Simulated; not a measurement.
Timings for C3H4BBrN2: HF and r²SCAN

C3H4BBrN2 (SMILES Bc1c[nH]c(Br)n1) has 11 atoms, and is taken here as neutral and with spin multiplicity 1. A run at the r²SCAN-D4/def2-SVP level (136 basis functions) finished in 4.2 s, on 2 threads of an Arm Neoverse V2. Every run below took under ten seconds.

Neighbour distances include: C–Br 1.87 Å, C–N 1.29 to 1.38 Å, C–C 1.38 Å, B–C 1.53 Å. Single points, computed with an electronic-structure code. Hardware for each run: 2 threads of an Arm Neoverse V2.

Method     Basis                     Energy (hartree)  HOMO–LUMO gap (eV)  Wall time  Notes
r²SCAN-D4  def2-SVP (136 functions)  −2824.56437       4.01                4.2 s      no search from other starts
HF         STO-3G (52 functions)     −2791.03871       –                   0.36 s

No ratio is drawn from the two times, since the runs differ in settings.

The r²SCAN-D4/def2-SVP run was launched with:
    dft run input.yaml --threads 2 --pin off --max-ram 5220MiB --events-out events.jsonl --progress --plain --runs-dir runs

Times are wall-clock times, each measured once on a host shared with other jobs, which makes it rough. The times of the program are those of a development build of December 2026. Unless noted, its times include a search for a lower state from other starts. Results belong to these settings; their convergence is not shown here.
